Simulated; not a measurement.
NaLi5 at 2 levels of theory: results, times and hardware

The system is a periodic cell of composition NaLi5. A run at the r²SCAN level (6 atoms, 8×8×8 k mesh) took 80 s, on 4 threads of an Arm Neoverse V2. Every run below took under five minutes.

Cell: 6 atoms, edges of 5.705, 5.705 and 5.145 Å, angles of 90.1°, 90.1° and 124.4°, 23.02 Å³ per atom. Single points with forces and stress, computed with an electronic-structure code. Settings: no spin polarisation. Each one ran with 4 threads of an Arm Neoverse V2.

Method  Basis        k mesh  Gap (eV)  Pressure (GPa)  Largest force (eV/Å)  Wall time  Notes
PBE     PAW, 420 eV  4×4×4   none      0.0             0.006                 1.0 s
r²SCAN  PAW, 500 eV  8×8×8   none      0.4             0.022                 80 s       also bands on a path, DOS, Bader charges, populations and fields on a grid

No cost ratio is given, since the runs differ in settings.

The r²SCAN run was launched with:
    dft run input.yaml --threads 4 --pin off --max-ram 8192MiB --backend cpu --events-out ev --progress --plain --runs-dir out

Times are wall-clock times, each measured once on a host shared with other jobs, which makes it rough. The program was a development build of December 2026, and later builds may differ in speed. The results hold for the settings shown, and need not be converged.
